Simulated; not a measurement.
# CH5FGe2 at 2 levels of theory: results, times and hardware

CH5FGe2 (SMILES [F][Ge][CH2][GeH3]) has 9 atoms, and is taken here as neutral and with spin multiplicity 3, which need not be its ground state. A run at the PBE0/def2-TZVPD level (230 basis functions) took 31 s, on 2 threads of an Arm Neoverse N1.

Neighbour distances: Ge–F 1.77 Å, Ge–C 1.97 to 1.98 Å, Ge–H 1.53 to 1.55 Å, C–H 1.10 Å. Single point, computed with an electronic-structure code. Settings: def2-TZVPD (230 functions); unrestricted. PBE0 took 31 s on 2 threads of an Arm Neoverse N1. Result: energy −4294.29077 hartree.

Another geometry was used too. Neighbour distances: Ge–F 1.82 Å, Ge–C 1.97 to 2.03 Å, Ge–H 1.50 Å, C–H 1.09 Å. Single point, computed with an electronic-structure code. Settings: def2-SVP (117 functions); unrestricted; no search from other starts. r²SCAN-D4 took 8.7 s on 2 threads of an Arm Neoverse N1. Result: energy −4294.18436 hartree.

The PBE0/def2-TZVPD run was launched with `dft run input.yaml --threads 2 --pin off --max-ram 4350MiB --events-out events.jsonl --progress --plain --runs-dir runs`.

Each time is the wall time of a single run on a host shared with other jobs, which makes it rough. The times of the program are those of a development build of December 2026. Unless noted, its times include a search for a lower state from other starts. Results belong to these settings; their convergence is not shown here.
